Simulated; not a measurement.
# What PBE and CCSD(T) cost for CH5BFNO

CH5BFNO has 10 atoms, and is taken here as neutral and with spin multiplicity 1. A run at the CCSD(T)/def2-TZVPP level (225 basis functions) took 72 s, on 4 threads of a virtual AMD Turin. Every run below took under five minutes.

Neighbour distances include: B–F 1.35 Å, C–O 1.46 Å, B–O 1.38 Å, B–N 1.56 Å. No bond of normal length joins CH4BFNO and H, which come within 1.28 Å. The geometry comes from a search for a transition state. Single points, run with an electronic-structure code. Hardware for each run: 4 threads of a virtual AMD Turin.

| Method | Basis | Energy (hartree) | Correlation energy (hartree) | HOMO–LUMO gap (eV) | Wall time | Notes |
| --- | --- | --- | --- | --- | --- | --- |
| BLYP-D4 | def2-TZVPP (225 functions) | −295.87848 | – | – | 1.4 s |  |
| PBE-D4 | def2-TZVPP (225 functions) | −295.61468 | – | – | 1.4 s |  |
| B97M-V | def2-TZVPP (225 functions) | −295.88019 | – | – | 3.6 s |  |
| r²SCAN-D4 | def2-TZVPP (225 functions) | −295.79380 | – | – | 1.9 s |  |
| HF | STO-3G (30 functions) | −290.26835 | – | – | 0.20 s |  |
| B3LYP-D4 | def2-TZVPP (225 functions) | −295.95245 | – | – | 1.4 s |  |
| PBE0-D4 | def2-TZVPP (225 functions) | −295.62284 | – | 7.54 | 1.6 s |  |
| ωB97M-V | def2-TZVPP (225 functions) | −295.83730 | – | – | 4.1 s |  |
| B2PLYP | def2-TZVPP (225 functions) | −295.72880 | – | – | 3.4 s | 5 frozen orbitals |
| MP2 | def2-QZVPP (435 functions) | −295.43150 | −1.07560 | – | 14 s | 5 frozen orbitals |
| RPA@PBE | def2-TZVPP (225 functions) | −295.83547 | −1.54870 | – | 2.8 s | 5 frozen orbitals |
| CCSD(T) | def2-TZVPP (225 functions) | −295.39802 | −1.05563 | – | 72 s | 5 frozen orbitals |

At the same numerical settings on the same kind of machine, B2PLYP/def2-TZVPP took about 2.5 times as long as PBE-D4/def2-TZVPP, RPA@PBE/def2-TZVPP about 2.1 times and CCSD(T)/def2-TZVPP about 53 times. No ratio to PBE-D4/def2-TZVPP is drawn for MP2/def2-QZVPP, since the runs differ in settings.

The CCSD(T)/def2-TZVPP run was launched with `dft run in.yaml --threads 4 --pin off --events-out ev --progress --plain --max-ram 9574MiB`.

Each time is the wall time of a single run on a host shared with other jobs, which makes it rough. The times of the program are those of a development build of December 2026. Unless noted, its times include a search for a lower state from other starts. Results belong to these settings; their convergence is not shown here.
